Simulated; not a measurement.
# How long does CCSD(T) take for OF?

OF has 2 atoms, and is taken here with a charge of +1 and with spin multiplicity 3, which need not be its ground state. A run at the CCSD(T)/def2-QZVPP level (114 basis functions) took 2.2 s, on 4 threads of an Intel Xeon 6975P-C (Granite Rapids). Every run below took under five minutes.

Neighbour distances: O–F 1.21 Å. Single points, computed with an electronic-structure code.

| Method | Basis | Energy (hartree) | Correlation energy (hartree) | Wall time | Hardware | Notes |
| --- | --- | --- | --- | --- | --- | --- |
| PBE | cc-pVDZ (28 functions) | −174.26743 | – | 0.30 s | 1 thread, Arm Neoverse V2 | unrestricted |
| revPBE | cc-pVDZ (28 functions) | −174.38496 | – | 0.30 s | 1 thread, Arm Neoverse V2 | unrestricted |
| r²SCAN | cc-pVDZ (28 functions) | −174.34979 | – | 0.96 s | 1 thread, Arm Neoverse V2 | unrestricted; also forces |
| HF | cc-pVDZ (28 functions) | −173.69522 | – | 0.09 s | 1 thread, Arm Neoverse V2 | unrestricted |
| B3LYP | cc-pVDZ (28 functions) | −174.41576 | – | 0.36 s | 1 thread, Arm Neoverse V2 | unrestricted |
| PBE0 | cc-pVDZ (28 functions) | −174.25086 | – | 0.39 s | 1 thread, Arm Neoverse V2 | unrestricted; also forces |
| ωB97M-V | cc-pVDZ (28 functions) | −174.37670 | – | 1.5 s | 1 thread, Arm Neoverse V2 | unrestricted; also forces |
| B2PLYP | cc-pVDZ (28 functions) | −174.29273 | – | 0.42 s | 1 thread, Arm Neoverse V2 | 2 frozen orbitals; unrestricted |
| MP2 | cc-pVDZ (28 functions) | −174.01754 | −0.32231 | 0.15 s | 1 thread, Arm Neoverse V2 | 2 frozen orbitals; unrestricted; also forces |
| RPA@PBE | cc-pVDZ (28 functions) | −174.18701 | −0.52842 | 0.39 s | 1 thread, Arm Neoverse V2 | 2 frozen orbitals; unrestricted |
| CCSD | cc-pVDZ (28 functions) | −174.03764 | −0.34242 | 0.27 s | 1 thread, Arm Neoverse V2 | 2 frozen orbitals; unrestricted |
| CCSD(T) | cc-pVDZ (28 functions) | −174.04722 | −0.35200 | 0.84 s | 1 thread, Arm Neoverse V2 | 2 frozen orbitals; unrestricted; also forces |
| CCSD(T) | def2-QZVPP (114 functions) | −174.25956 | −0.48121 | 2.2 s | 4 threads, Intel Xeon 6975P-C (Granite Rapids) | 2 frozen orbitals; unrestricted |
| CCSDT(Q) | cc-pVDZ (28 functions) | −174.04978 | −0.35456 | 6.0 s | 1 thread, Arm Neoverse V2 | 2 frozen orbitals; unrestricted |
| CCSDTQ | 6-31G (18 functions) | −173.83646 | −0.23140 | 50 s | 1 thread, Arm Neoverse V1 | 2 frozen orbitals; unrestricted |
| full CI | 6-31G (18 functions) | −173.83651 | – | 4.1 min | 1 thread, Arm Neoverse V1 | 2 frozen orbitals; restricted open-shell |

No ratio to PBE/cc-pVDZ is drawn for the higher levels, because of different hardware or settings or searches for a lower state. CCSDT(Q)/cc-pVDZ lies 2.56 millihartree below CCSD(T)/cc-pVDZ.

The CCSD(T)/def2-QZVPP run was launched with `dft run in.yaml --threads 4 --pin off --events-out ev --progress --plain --max-ram 9574MiB`.

Each time is the wall time of a single run on a host shared with other jobs, which makes it rough. The program was a development build of December 2026, and later builds may differ in speed. Unless noted, its times include a search for a lower state from other starts. Results belong to these settings; their convergence is not shown here.
